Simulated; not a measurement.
# Rb2PdP2 at 2 levels of theory: results, times and hardware

The system is a crystal of composition Rb2PdP2. A relaxation of cell and atoms at the r²SCAN+rVV10 level (5 atoms, 8×8×8 k mesh) needed 4.4 min, on 2 threads of an Arm Neoverse N1.

Starting cell: 5 atoms, space group R3m, edges of 10.939 Å, angles of 20.6°, 28.38 Å³ per atom. Relaxation of cell and atoms, computed with an electronic-structure code. Settings: plane waves to 500 eV with PAW; an 8×8×8 k mesh; no spin polarisation. r²SCAN+rVV10 took 4.4 min on 2 threads of an Arm Neoverse N1. Result: relaxed volume 28.89 Å³/atom, no gap.

Starting cell: 10 atoms, space group P1, edges of 10.747, 10.775 and 21.644 Å, angles of 21.2°, 21.2° and 21.4°, 28.83 Å³ per atom. Relaxation of cell and atoms, computed with an electronic-structure code. Settings: plane waves to 420 eV with PAW; a 6×6×4 k mesh; no spin polarisation. PBEsol took 15 min on 2 threads of an Arm Neoverse V2. Result: relaxed volume 29.14 Å³/atom, no gap.

The r²SCAN+rVV10 run was launched with `dft run input.yaml --threads 2 --pin off --max-ram 2211MiB --backend cpu --events-out ev --progress --plain --runs-dir out`.

Times are wall-clock times, each measured once on a host shared with other jobs, which makes it rough. The program was a development build of December 2026, and later builds may differ in speed. Results belong to these settings; their convergence is not shown here.
